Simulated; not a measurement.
# The cost of calculations on C3H3FN2

C3H3FN2 (SMILES Fc1ccn[nH]1) has 9 atoms, and is taken here as neutral and with spin multiplicity 1. A run at the CCSD(T)/def2-SVP level (99 basis functions) took 9.9 s, on 2 threads of an Arm Neoverse V2.

Neighbour distances include: C–F 1.32 Å, N–N 1.35 Å, C–N 1.33 to 1.35 Å, C–C 1.38 to 1.42 Å. Single points, computed with an electronic-structure code. Each run used 2 threads of an Arm Neoverse V2.

| Method | Basis | Energy (hartree) | Correlation energy (hartree) | Wall time | Notes |
| --- | --- | --- | --- | --- | --- |
| MP2 | def2-TZVPP (228 functions) | −324.88942 | −1.11997 | 5.7 s | 6 frozen orbitals |
| CCSD(T) | def2-SVP (99 functions) | −324.34302 | −0.95369 | 9.9 s | 6 frozen orbitals |

No cost ratio is given, since the runs differ in settings.

Another geometry was used too. Neighbour distances include: C–F 1.33 Å, N–N 1.33 Å, C–N 1.32 to 1.35 Å, C–C 1.37 to 1.41 Å. Single point, run with an electronic-structure code. Settings: def2-SVP (99 functions); no search from other starts. r²SCAN-D4 took 1.8 s on 2 threads of an Arm Neoverse V2. Result: energy −325.02366 hartree, HOMO–LUMO gap 6.03 eV.

The CCSD(T)/def2-SVP run was launched with `dft run input.yaml --threads 2 --pin off --max-ram 5220MiB --events-out events.jsonl --progress --plain --runs-dir runs`.

Each time is the wall time of a single run on a host shared with other jobs, which makes it rough. The times of the program are those of a development build of December 2026. Unless noted, its times include a search for a lower state from other starts. Results belong to these settings; their convergence is not shown here.
